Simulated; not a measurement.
# SiHSOF at 2 levels of theory: results, times and hardware

SiHSOF (SMILES O[Si](F)=S) has 5 atoms, and is taken here as neutral and with spin multiplicity 3, which need not be its ground state. A run at the PBE0/def2-TZVPD level (178 basis functions) needed 23 s, on 1 thread of an Intel Xeon Platinum 8488C (Sapphire Rapids). Every run below took under a minute.

Neighbour distances: Si–S 1.93 Å, Si–F 1.60 Å, Si–O 1.64 Å, O–H 0.97 Å. Single point, computed with an electronic-structure code. Settings: def2-TZVPD (178 functions); unrestricted. PBE0 took 23 s on 1 thread of an Intel Xeon Platinum 8488C (Sapphire Rapids). Result: energy −862.99577 hartree.

Another geometry was used too. Neighbour distances: Si–S 1.97 Å, Si–F 1.59 Å, Si–O 1.60 Å, O–H 0.95 Å. Single point, run with an electronic-structure code. Settings: def2-SVP (69 functions); unrestricted; no search from other starts. r²SCAN-D4 took 2.1 s on 1 thread of an Intel Xeon Platinum 8488C (Sapphire Rapids). Result: energy −862.82116 hartree.

The PBE0/def2-TZVPD run was launched with `dft run input.yaml --threads 1 --pin off --max-ram 2610MiB --events-out events.jsonl --progress --plain --runs-dir runs`.

Times are wall-clock times, each measured once on a shared host, where other jobs can slow it. The program was a development build of December 2026, and later builds may differ in speed. Unless noted, its times include a search for a lower state from other starts. Results belong to these settings; their convergence is not shown here.
